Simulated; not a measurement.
What PBE and CCSD(T) cost for C2H5FN2Si

C2H5FN2Si (SMILES N#CC(N)(F)[SiH3]) has 11 atoms, and is taken here as neutral and with spin multiplicity 1. A run at the CCSD(T)/def2-TZVPP level (267 basis functions) took 3.8 min, on 4 threads of an Arm Neoverse V2. Every run below took under five minutes.

Neighbour distances include: Si–C 1.93 Å, C–F 1.42 Å, C–N 1.15 to 1.40 Å, C–C 1.46 Å. Single points, run with an electronic-structure code. Each run used 4 threads of an Arm Neoverse V2.

Method     Basis                       Energy (hartree)  Correlation energy (hartree)  HOMO–LUMO gap (eV)  Dipole (D)  Wall time  Notes
PBE-D4     def2-TZVPP (267 functions)  −577.68776        –                             5.74                3.86        2.5 s      also forces
r²SCAN-D4  def2-TZVPP (267 functions)  −577.97929        –                             6.33                3.95        4.6 s      also forces
PBE0-D4    def2-TZVPP (267 functions)  −577.71898        –                             8.20                –           3.0 s
ωB97M-V    def2-TZVPP (267 functions)  −578.04195        –                             12.35               3.89        11 s       also forces
ωB97X-V    def2-TZVPP (267 functions)  −578.01707        –                             12.74               –           7.5 s
B2PLYP     def2-TZVPP (267 functions)  −577.83106        –                             –                   –           6.0 s      10 frozen orbitals
MP2        def2-QZVPP (505 functions)  −577.20450        −1.16708                      –                   –           24 s       10 frozen orbitals
CCSD(T)    def2-TZVPP (267 functions)  −577.17974        −1.16337                      –                   –           3.8 min    10 frozen orbitals

With matching settings and hardware, r²SCAN-D4/def2-TZVPP took about 1.8 times as long as PBE-D4/def2-TZVPP, and ωB97M-V/def2-TZVPP about 4.4 times. No ratio to PBE-D4/def2-TZVPP is drawn for the other higher levels, since the runs differ in settings.

The CCSD(T)/def2-TZVPP run was launched with:
    dft run in.yaml --threads 4 --pin off --events-out ev --progress --plain --max-ram 10444MiB

Each time is the wall time of a single run on a shared host, where other jobs can slow it. The times of the program are those of a development build of December 2026. Unless noted, its times include a search for a lower state from other starts. Results belong to these settings; their convergence is not shown here.
